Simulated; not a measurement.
C2H5BrFGa at 3 levels of theory: results, times and hardware

C2H5BrFGa (SMILES C[CH2][Ga]([F])[Br]) has 10 atoms, and is taken here as neutral and with spin multiplicity 3, which need not be its ground state. A run at the ωB97X-V/x2c-TZVPPall level (259 basis functions) finished in 4.2 min, on 4 threads of an Arm Neoverse V2. Every run below took under ten minutes.

Neighbour distances include: Ga–Br 2.28 Å, Ga–F 1.75 Å, Ga–C 1.96 Å, C–C 1.52 Å. Single points, run with an electronic-structure code. Each one ran with 4 threads of an Arm Neoverse V2.

Method             Basis                         Energy (hartree)  Dipole (D)  Wall time  Notes
revPBE-D3(BJ)-ATM  def2-mTZVP (144 functions)    −4677.64622       4.03        13 s       unrestricted; also forces
B3LYP5             ANO-RCC-VTZP (246 functions)  −4729.05610       4.18        6.1 min    unrestricted; also forces
ωB97X-V            x2c-TZVPPall (259 functions)  −4728.85225       –           4.2 min    restricted open-shell

No ratio to revPBE-D3(BJ)-ATM/def2-mTZVP is drawn for B3LYP5/ANO-RCC-VTZP or ωB97X-V/x2c-TZVPPall, since the runs differ in settings.

The ωB97X-V/x2c-TZVPPall run was launched with:
    dft run in.yaml --threads 4 --pin off --events-out ev --progress --plain --max-ram 10444MiB

Times are wall-clock times, each measured once on a shared host, where other jobs can slow it. The times of the program are those of a development build of December 2026. Unless noted, its times include a search for a lower state from other starts. Results belong to these settings; their convergence is not shown here.
